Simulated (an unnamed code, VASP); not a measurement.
# What r²SCAN cost for NaSnBr3

The system is a crystal of composition NaSnBr3. A relaxation of cell and atoms at the r²SCAN+rVV10 level (10 atoms, 4×4×4 k mesh) needed 42 s in the unnamed code, on 4 threads of an Arm Neoverse V2.

Starting cell: 10 atoms, space group I4/mcm, edges of 7.912 Å, angles of 120.9°, 120.9° and 88.4°, 34.52 Å³ per atom. Relaxation of cell and atoms, run with the unnamed code. Settings: plane waves to 500 eV with PAW; a 4×4×4 k mesh; no spin polarisation. r²SCAN+rVV10 took 42 s on 4 threads of an Arm Neoverse V2. Result: relaxed volume 34.78 Å³/atom, gap 0.97 eV.

Starting cell: 10 atoms, space group I4/mcm, edges of 7.681 Å, angles of 120.2°, 120.2° and 89.7°, 31.97 Å³ per atom. Relaxation of cell and atoms, computed with VASP 6.6.1. Settings: plane waves to 500 eV with PAW (Br, Na_pv, Sn_d); a 4×4×4 k mesh; no spin polarisation; PBEsol with 1 MPI rank on an AMD EPYC (Zen 5). Result: relaxed volume 34.56 Å³/atom, gap 0.69 eV.

The r²SCAN+rVV10 run was launched with `dft run input.yaml --threads 4 --pin off --max-ram 4608MiB --backend cpu --events-out ev --progress --plain --runs-dir out`.

Each time is the wall time of a single run on a shared host, where other jobs can slow it. The times of the unnamed code are those of a development build of December 2026. Gaps are read on the k mesh, which can miss the band edges. Results belong to these settings; their convergence is not shown here.
